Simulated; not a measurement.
# Timings for NdCo: PBE and r²SCAN

The system is a crystal of composition NdCo. A run at the r²SCAN level (2 atoms, 10×10×10 k mesh) needed 4.7 min, on 2 threads of an Arm Neoverse V2. Every run below took under five minutes.

Cell: 2 atoms, space group Pm-3m, edges of 3.401 Å, angles of 90°, 19.68 Å³ per atom. Single points with forces, stress and populations, run with an electronic-structure code. Settings: spin-polarised. Hardware for each run: 2 threads of an Arm Neoverse V2.

| Method | Basis | k mesh | Gap (eV) | Pressure (GPa) | Net moment (μB) | Wall time |
| --- | --- | --- | --- | --- | --- | --- |
| PBE | PAW, 420 eV | 6×6×6 | none | 0.0 | 2.45 | 3.0 s |
| r²SCAN | PAW, 500 eV | 10×10×10 | none | 4.4 | 2.60 | 4.7 min |

No ratio is drawn from the two times, since the runs differ in settings.

The r²SCAN run was launched with `dft run input.yaml --threads 2 --pin off --max-ram 2662MiB --backend cpu --events-out ev --progress --plain --runs-dir out`.

Times are wall-clock times, each measured once on a host shared with other jobs, which makes it rough. The times of the program are those of a development build of December 2026. With spin, its times can include a search for a lower state. Some runs may not have reached the lowest state. Results belong to these settings; their convergence is not shown here.
